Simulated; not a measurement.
Timings for BPNH: PBE, CCSD(T) and more

BPNH has 4 atoms, and is taken here as neutral and with spin multiplicity 3, which need not be its ground state. A run at the CCSD(T)/def2-QZVPP level (214 basis functions) took 7.2 min, on 4 threads of an Arm Neoverse N1. Every run below took under ten minutes.

Neighbour distances: B–P 1.79 Å, B–N 1.29 Å, P–H 1.43 Å. Single points, computed with an electronic-structure code. Settings: unrestricted.

Method   Basis                       Energy (hartree)  Correlation energy (hartree)  Wall time  Hardware                                            Notes
BLYP     def2-QZVPP (214 functions)  −421.47450        –                             44 s       1 thread, Arm Neoverse N1
PBE      def2-QZVPP (214 functions)  −421.22481        –                             37 s       1 thread, Arm Neoverse N1
B97M-V   def2-QZVPP (214 functions)  −421.40133        –                             83 s       1 thread, Arm Neoverse N1
r²SCAN   def2-QZVPP (214 functions)  −421.41376        –                             70 s       1 thread, Arm Neoverse N1
HF       def2-QZVPP (214 functions)  −420.42206        –                             56 s       1 thread, Arm Neoverse N1
B3LYP    def2-QZVPP (214 functions)  −421.50986        –                             24 s       1 thread, Arm Neoverse N1
PBE0     def2-QZVPP (214 functions)  −421.25222        –                             26 s       1 thread, Arm Neoverse N1
ωB97M-V  def2-QZVPP (214 functions)  −421.43095        –                             96 s       1 thread, Arm Neoverse N1
B2PLYP   def2-QZVPP (214 functions)  −421.29856        –                             49 s       1 thread, Arm Neoverse N1                           7 frozen orbitals
CCSD(T)  def2-TZVPP (118 functions)  −420.82877        −0.41954                      15 s       1 × NVIDIA H100 + 2 threads, AMD EPYC 7R13 (Zen 3)  7 frozen orbitals
CCSD(T)  def2-QZVPP (214 functions)  −420.86672        −0.44466                      7.2 min    4 threads, Arm Neoverse N1                          7 frozen orbitals

No ratio to PBE/def2-QZVPP is drawn for the higher levels, because of different hardware or settings or searches for a lower state. ⟨S²⟩ of the unrestricted determinant reaches 2.18, against 2.00 for a pure spin state.

The CCSD(T)/def2-QZVPP run was launched with:
    dft run in.yaml --threads 4 --pin off --events-out ev --progress --plain --max-ram 9574MiB

Times are wall-clock times, each measured once on a host shared with other jobs, which makes it rough. Other jobs may have used the GPU too. The times of the program are those of a development build of December 2026. Unless noted, its times include a search for a lower state from other starts. Results belong to these settings; their convergence is not shown here.
